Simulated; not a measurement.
# Cd15S17: results and run times by method

The system is a supercell of composition Cd15S17 with a charge of −1 per cell. A run at the HSE06 level (32 atoms, 1×1×1 shifted k mesh) needed 2.1 min, on 8 threads of an Intel Xeon 6975P-C (Granite Rapids), building on an earlier run. Every run below took under five minutes.

Cell: 32 atoms, edges of 8.328, 8.328 and 13.535 Å, angles of 90°, 90° and 120°, 25.40 Å³ per atom. Single points with forces, run with an electronic-structure code. Settings: a 1×1×1 shifted k mesh; spin-polarised; total moment held. Hardware for each run: 8 threads of an Intel Xeon 6975P-C (Granite Rapids).
- LDA (plane waves to 420 eV with PAW (an earlier set)): 7.7 s; gap 0.26 eV, largest force 0.252 eV/Å, net moment 1.00 μB
- PBE (plane waves to 550 eV with PAW (an earlier set)): 13 s; gap 0.39 eV, largest force 0.017 eV/Å, net moment 1.00 μB
- r²SCAN (plane waves to 500 eV with PAW (an earlier set)): 21 s; gap 0.67 eV, largest force 0.280 eV/Å, net moment 1.00 μB
- HSE06 (plane waves to 420 eV with PAW (an earlier set); started from an earlier run; also populations, field gradients and analysis of states): 2.1 min; largest force 0.457 eV/Å

No ratio to PBE is drawn for r²SCAN or HSE06, since the runs differ in settings. At one k point in this cell, the results of HSE06 may be off.

The HSE06 run was launched with `dft run input.yaml --threads 8 --pin off --max-ram 18841MiB --backend cpu --events-out ev --progress --plain --runs-dir out`.

Times are wall-clock times, each measured once on a shared host, where other jobs can slow it. The times of the program are those of a development build of December 2026. With spin, its times can include a search for a lower state. Gaps lie between the cell's highest filled and lowest empty level on the k mesh. The 1×1×1 mesh is coarse, and a denser one would cost more. Results belong to these settings; their convergence is not shown here.
